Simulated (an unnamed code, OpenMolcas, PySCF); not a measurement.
# Timings for CH6BO: PBE, CCSD(T) and more

CH6BO has 9 atoms, and is taken here with a charge of −1 and with spin multiplicity 1. A run at the CCSD(T)/def2-TZVPPD level (216 basis functions) took 74 s in the unnamed code, on 4 threads of an AMD EPYC 7571, building on an earlier run.

Neighbour distances: C–O 1.38 Å, B–O 1.51 Å, C–H 1.11 to 1.12 Å, B–H 1.24 to 1.26 Å. Single points, computed with the unnamed code. Settings: no search from other starts; started from an earlier run. Each one ran with 4 threads of an AMD EPYC 7571.

| Method | Basis | Energy (hartree) | Correlation energy (hartree) | HOMO–LUMO gap (eV) | Wall time | Notes |
| --- | --- | --- | --- | --- | --- | --- |
| LDA | def2-TZVPD (168 functions) | −140.64063 | – | 3.34 | 1.2 s |  |
| PBE-D4 | def2-TZVPD (168 functions) | −141.69258 | – | 3.23 | 2.0 s |  |
| B97M-V | def2-TZVPD (168 functions) | −141.86269 | – | 3.71 | 7.0 s |  |
| r²SCAN-D4 | def2-TZVPD (168 functions) | −141.79128 | – | 4.19 | 3.5 s |  |
| LC-ωPBE | def2-TZVPD (168 functions) | −141.79112 | – | 8.64 | 2.5 s |  |
| r²SCANh-D4 | def2-TZVPD (168 functions) | −141.78443 | – | 4.80 | 4.0 s |  |
| ωB97X-V | def2-TZVPD (168 functions) | −141.83093 | – | 8.42 | 7.5 s |  |
| PBE-QIDH | def2-TZVPD (168 functions) | −141.67812 | – | – | 4.1 s | 3 frozen orbitals |
| MP2 | def2-TZVPD (168 functions) | −141.51791 | −0.55757 | – | 2.4 s | 3 frozen orbitals |
| RPA@PBE | def2-TZVPD (168 functions) | −141.85974 | −0.93465 | – | 4.7 s | 3 frozen orbitals |
| CCSD(T) | def2-TZVPPD (216 functions) | −141.58867 | −0.62700 | – | 74 s | 3 frozen orbitals |

No ratio to PBE-D4/def2-TZVPD is drawn for the higher levels, because of different settings or a start from an earlier run. The highest filled level lies above zero in at least one run, where the extra charge is then held only by the finite basis.

Another geometry was used too. Neighbour distances: C–O 1.36 Å, B–O 1.52 Å, C–H 1.11 Å, B–H 1.21 to 1.24 Å. Single points, run with OpenMolcas 26.06. Hardware for each run: 1 thread of an Arm Neoverse V2.

| Method | Basis | Energy (hartree) | Correlation energy (hartree) | HOMO–LUMO gap (eV) | Notes |
| --- | --- | --- | --- | --- | --- |
| SVWN5 | pc-0 (39 functions) | −140.19720 | – | 6.18 | RICD fitting; also forces |
| HF | def2-TZVP (129 functions) | −140.95881 | – | 12.70 | also forces |
| B3LYP | def2-TZVP (129 functions) | −141.88883 | – | 6.26 | also forces |
| CCSD | 6-31G (39 functions) | −141.14456 | −0.31659 | – | 3 frozen orbitals |

The highest filled level lies above zero in at least one run, where the extra charge is then held only by the finite basis.

Neighbour distances: C–O 1.36 Å, B–O 1.52 Å, C–H 1.11 Å, B–H 1.21 to 1.24 Å. TDDFT calculations with polarisability, run with PySCF 2.14.0 (with in-house routines). Settings: density fitting. Each run used 1 thread of an Arm Neoverse V2.

| Method | Basis | Lowest singlet excitation (eV) | HOMO–LUMO gap (eV) | Notes |
| --- | --- | --- | --- | --- |
| B97-D | def2-SVPD (111 functions) | 3.97 | 3.96 | 1 singlet and 5 triplets |
| HSE06 | 6-311+G(2d,p) (117 functions) | 4.01 | 4.31 | 3 singlets; Tamm–Dancoff |

The CCSD(T)/def2-TZVPPD run was launched with `dft run in.yaml --threads 4 --pin off --events-out ev --progress --plain --max-ram 3916MiB`.

Times are wall-clock times, each measured once on a host shared with other jobs, which makes it rough. The times of the unnamed code are those of a development build of December 2026. The results hold for the settings shown, and need not be converged.
